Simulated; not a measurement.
# C14H10O4Ru2: results and run times by method

C14H10O4Ru2 has 30 atoms, and is taken here as neutral and with spin multiplicity 3, which need not be its ground state. A run at the PBE0-D4/def2-TZVP level (698 basis functions) needed 7.0 s, on one NVIDIA H100 GPU and 2 threads of an AMD EPYC 7R13 (Zen 3).

Neighbour distances include: Ru–Ru 2.72 Å, Ru–C 1.85 to 2.32 Å, C–O 1.17 to 1.19 Å, C–C 1.43 to 1.45 Å. Single points, run with an electronic-structure code. Settings: def2-TZVP (698 functions); unrestricted; no search from other starts; density fitting; core potential. Hardware for each run: one NVIDIA H100 GPU and 2 threads of an AMD EPYC 7R13 (Zen 3).

| Method | Energy (hartree) | Wall time | Notes |
| --- | --- | --- | --- |
| PBE-D4 | −1029.84957 | 5.5 s | started from an earlier run |
| r²SCAN-D4 | −1030.37121 | 8.0 s | started from an earlier run |
| PBE0-D4 | −1029.72722 | 7.0 s |  |

No ratio to PBE-D4 is drawn for r²SCAN-D4 or PBE0-D4, because of different settings or a start from an earlier run.

The PBE0-D4 run was launched with `dft run in.yaml --threads 2 --pin off --events-out ev --progress --plain --max-ram 31744MiB --backend cuda --devices 0, --max-vram 18GiB`.

Each time is the wall time of a single run on a shared host, where other jobs can slow it. Other jobs may have used the GPU too. The times of the program are those of a development build of December 2026. The results hold for the settings shown, and need not be converged.
